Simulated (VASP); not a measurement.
# Mg2Ga2O3 at 2 levels of theory: results, times and hardware

The system is a crystal of composition Mg2Ga2O3. A run at the r²SCAN level (7 atoms, 6×6×10 k mesh) finished in 7.5 min in VASP, with 1 MPI rank on an Intel Xeon 6975P-C (Granite Rapids).

Cell: 7 atoms, space group Cmmm, edges of 5.658, 5.658 and 2.947 Å, angles of 90°, 90° and 115.2°, 12.19 Å³ per atom. Single points with forces and stress, computed with VASP 6.6.1. Settings: a 6×6×10 k mesh; no spin polarisation.
- PBE (plane waves to 520 eV with PAW (Ga_d, Mg, O)): 1.7 min with 1 MPI rank on an AMD EPYC 9R45 (Zen 5); no gap, pressure −0.2 GPa, largest force 0.027 eV/Å
- r²SCAN (plane waves to 660 eV with PAW (Ga_d, Mg, O)): 7.5 min with 1 MPI rank on an Intel Xeon 6975P-C (Granite Rapids); no gap, pressure −4.9 GPa, largest force 0.066 eV/Å

No cost ratio is given, since the runs differ in hardware and settings. The time of r²SCAN includes a first step with PBE, which took 2.0 min.

Each step of the r²SCAN run was launched with `mpirun -np 1 vasp_std > vasp.out`.

Times are wall-clock times, each measured once on a shared host, where other jobs can slow it. Results belong to these settings; their convergence is not shown here.
